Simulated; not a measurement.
# How long does CCSD(T) take for C6H7NSi?

C6H7NSi (SMILES C#CC1=CC=C[SiH]1N) has 15 atoms, and is taken here as neutral and with spin multiplicity 1. A run at the CCSD(T)/def2-SVP level (151 basis functions) finished in 96 s, on 2 threads of an Intel Xeon at 2.5 GHz (Skylake/Cascade Lake). Every run below took under five minutes.

Neighbour distances include: Si–N 1.74 Å, Si–C 1.89 to 1.91 Å, C–C 1.23 to 1.48 Å, Si–H 1.50 Å. Single points, computed with an electronic-structure code. Each run used 2 threads of an Intel Xeon at 2.5 GHz (Skylake/Cascade Lake).

| Method | Basis | Energy (hartree) | Correlation energy (hartree) | Wall time | Notes |
| --- | --- | --- | --- | --- | --- |
| MP2 | def2-TZVPP (357 functions) | −575.97439 | −1.25782 | 48 s | 12 frozen orbitals |
| CCSD(T) | def2-SVP (151 functions) | −575.42392 | −1.13358 | 96 s | 12 frozen orbitals |

No ratio is drawn from the two times, since the runs differ in settings.

Another geometry was used too. Neighbour distances include: Si–N 1.72 Å, Si–C 1.89 to 1.90 Å, C–C 1.20 to 1.45 Å, Si–H 1.46 Å. Single point, run with an electronic-structure code. Settings: def2-SVP (151 functions); no search from other starts. r²SCAN-D4 took 6.6 s on 2 threads of an Intel Xeon at 2.5 GHz (Skylake/Cascade Lake). Result: energy −576.52091 hartree, HOMO–LUMO gap 2.77 eV.

The CCSD(T)/def2-SVP run was launched with `dft run input.yaml --threads 2 --pin off --max-ram 5220MiB --events-out events.jsonl --progress --plain --runs-dir runs`.

Each time is the wall time of a single run on a shared host, where other jobs can slow it. The times of the program are those of a development build of December 2026. Unless noted, its times include a search for a lower state from other starts. Results belong to these settings; their convergence is not shown here.
